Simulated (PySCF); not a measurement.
# How long does PBE0 take for C2H3Cl2F?

C2H3Cl2F (SMILES FCC(Cl)Cl) has 8 atoms, and is taken here as neutral and with spin multiplicity 1. An NMR calculation at the PBE0/pcSseg-1 level (114 basis functions) took 23 s in PySCF, on 1 thread of an Intel Xeon at 2.5 GHz.

Neighbour distances: C–Cl 1.78 Å, C–F 1.37 Å, C–C 1.52 Å, C–H 1.09 to 1.10 Å. NMR calculations, computed with PySCF 2.14.0 (with in-house routines). Settings: pcSseg-1 (114 functions); density fitting. Each run used 1 thread of an Intel Xeon at 2.5 GHz.
- PBE0 (also field gradients): 23 s; mean C shielding 98.8 ppm, mean H shielding 26.47 ppm, HOMO–LUMO gap 8.80 eV
- mPW1PW91 (continuum solvent, acetonitrile): 17 s; mean C shielding 97.3 ppm, mean H shielding 26.21 ppm, HOMO–LUMO gap 8.88 eV

No ratio is drawn from the two times, since the runs differ in settings.

Each time is the wall time of a single run on a shared host, where other jobs can slow it. Results belong to these settings; their convergence is not shown here.
